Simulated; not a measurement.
Timings for Si2N2H10O: PBE and B3LYP

Si2N2H10O has 15 atoms, and is taken here as neutral and with spin multiplicity 1. A geometry optimisation at the B3LYP-D4/def2-SVP level (128 basis functions) took 44 s, on 4 threads of an Arm Neoverse V1. Every run below took under five minutes.

Neighbour distances at the start include: Si–O 1.67 Å, Si–N 1.72 to 1.80 Å, Si–H 1.49 to 1.50 Å, O–H 0.99 Å. No bond of normal length joins SiN2H6 and SiH4O, which come within 2.24 Å. Geometry optimisation, computed with an electronic-structure code. Settings: def2-SVP (128 functions). B3LYP-D4 took 44 s on 4 threads of an Arm Neoverse V1. Result: energy −769.54939 hartree, dipole 2.14 D.

Neighbour distances at the start include: Si–O 1.71 Å, Si–N 1.75 to 1.81 Å, Si–H 1.50 to 1.52 Å, O–H 0.98 Å. No bond of normal length joins SiN2H6 and SiH4O, which come within 2.09 Å. Geometry optimisation, run with an electronic-structure code. Settings: cc-pVDZ (128 functions). PBE-D4 took 66 s on 4 threads of an Arm Neoverse N1. Result: energy −769.27894 hartree, dipole 2.13 D.

The B3LYP-D4/def2-SVP run was launched with:
    dft run input.yaml --threads 4 --pin off --max-ram 5120MiB --backend cpu --events-out ev --progress --plain --runs-dir out

Times are wall-clock times, each measured once on a host shared with other jobs, which makes it rough. The times of the program are those of a development build of December 2026. Unless noted, its times include a search for a lower state from other starts. Results belong to these settings; their convergence is not shown here.
